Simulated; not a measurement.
# GaH2I at 4 levels of theory: results, times and hardware

GaH2I has 4 atoms, and is taken here with a charge of +1 and with spin multiplicity 2. A run at the CCSD(T)/def2-TZVPP level (126 basis functions) took 29 s, on 4 threads of an Arm Neoverse V2, building on an earlier run. Every run below took under a minute.

Neighbour distances: Ga–I 2.51 Å, Ga–H 1.57 Å. Single points, run with an electronic-structure code. Settings: unrestricted; core potential. Hardware for each run: 4 threads of an Arm Neoverse V2.

| Method | Basis | Energy (hartree) | Correlation energy (hartree) | Wall time | Notes |
| --- | --- | --- | --- | --- | --- |
| PBE-D4 | def2-TZVP (110 functions) | −2223.14400 | – | 1.1 s | no search from other starts; started from an earlier run |
| r²SCAN-D4 | def2-TZVP (110 functions) | −2223.55206 | – | 2.2 s | no search from other starts; started from an earlier run |
| PBE0-D4 | def2-TZVP (110 functions) | −2223.20575 | – | 2.7 s |  |
| CCSD(T) | def2-TZVPP (126 functions) | −2221.48371 | −0.68959 | 29 s | 13 frozen orbitals; no search from other starts; started from an earlier run |

No ratio to PBE-D4/def2-TZVP is drawn for r²SCAN-D4/def2-TZVP, PBE0-D4/def2-TZVP or CCSD(T)/def2-TZVPP, because of different settings or a start from an earlier run.

The CCSD(T)/def2-TZVPP run was launched with `dft run in.yaml --threads 4 --pin off --events-out ev --progress --plain --max-ram 3916MiB`.

Times are wall-clock times, each measured once on a shared host, where other jobs can slow it. The program was a development build of December 2026, and later builds may differ in speed. Unless noted, its times include a search for a lower state from other starts. Results belong to these settings; their convergence is not shown here.
